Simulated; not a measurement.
# The cost of calculations on K3F3

K3F3 has 6 atoms, and is taken here with a charge of +1 and with spin multiplicity 2. A run at the CCSD(T)/def2-SVP level (114 basis functions) needed 74 s, on 4 threads of an Arm Neoverse V1, building on an earlier run. Every run below took under five minutes.

Neighbour distances: K–K 4.22 Å, K–F 2.35 Å. Single points, run with an electronic-structure code. Settings: unrestricted; no search from other starts; started from an earlier run. Hardware for each run: 4 threads of an Arm Neoverse V1.
- PBE-D4 (def2-TZVP, 192 functions): 18 s; energy −2098.47782 hartree
- r²SCAN-D4 (def2-TZVP, 192 functions): 45 s; energy −2099.17732 hartree
- PBE0-D4 (def2-TZVP, 192 functions): 31 s; energy −2098.58207 hartree
- CCSD(T) (def2-SVP, 114 functions; 18 frozen orbitals): 74 s; energy −2095.97196 hartree, correlation energy −0.71627 hartree

No ratio to PBE-D4/def2-TZVP is drawn for r²SCAN-D4/def2-TZVP, PBE0-D4/def2-TZVP or CCSD(T)/def2-SVP, because of different settings or a start from an earlier run.

The CCSD(T)/def2-SVP run was launched with `dft run in.yaml --threads 4 --pin off --events-out ev --progress --plain --max-ram 3916MiB`.

Each time is the wall time of a single run on a host shared with other jobs, which makes it rough. The times of the program are those of a development build of December 2026. Results belong to these settings; their convergence is not shown here.
